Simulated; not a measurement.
C2H7BSi2 at 2 levels of theory: results, times and hardware

C2H7BSi2 (SMILES B1C=C[SiH2][SiH2]1) has 12 atoms, and is taken here as neutral and with spin multiplicity 1. A geometry optimisation at the B3LYP-D4/def2-SVP level (113 basis functions) needed 2.1 min, on 1 thread of an Intel Xeon Platinum 8124M (Skylake/Cascade Lake). Every run below took under five minutes.

Neighbour distances at the start include: Si–Si 2.34 Å, Si–C 1.91 Å, B–Si 2.04 Å, C–C 1.37 Å. Geometry optimisation, run with an electronic-structure code. Settings: def2-SVP (113 functions). B3LYP-D4 took 2.1 min on 1 thread of an Intel Xeon Platinum 8124M (Skylake/Cascade Lake). Result: energy −684.01784 hartree, dipole 1.07 D.

Neighbour distances at the start include: Si–Si 2.28 Å, Si–C 1.86 Å, B–Si 1.96 Å, C–C 1.32 Å. Geometry optimisation, computed with an electronic-structure code. Settings: def2-mTZVP (122 functions). HF took 12 s on 2 threads of an Intel Xeon Platinum 8488C (Sapphire Rapids). Result: energy −682.34541 hartree, dipole 0.78 D.

The B3LYP-D4/def2-SVP run was launched with:
    dft run input.yaml --threads 1 --pin off --max-ram 2560MiB --backend cpu --events-out ev --progress --plain --runs-dir out

Times are wall-clock times, each measured once on a host shared with other jobs, which makes it rough. The times of the program are those of a development build of December 2026. Unless noted, its times include a search for a lower state from other starts. The results hold for the settings shown, and need not be converged.
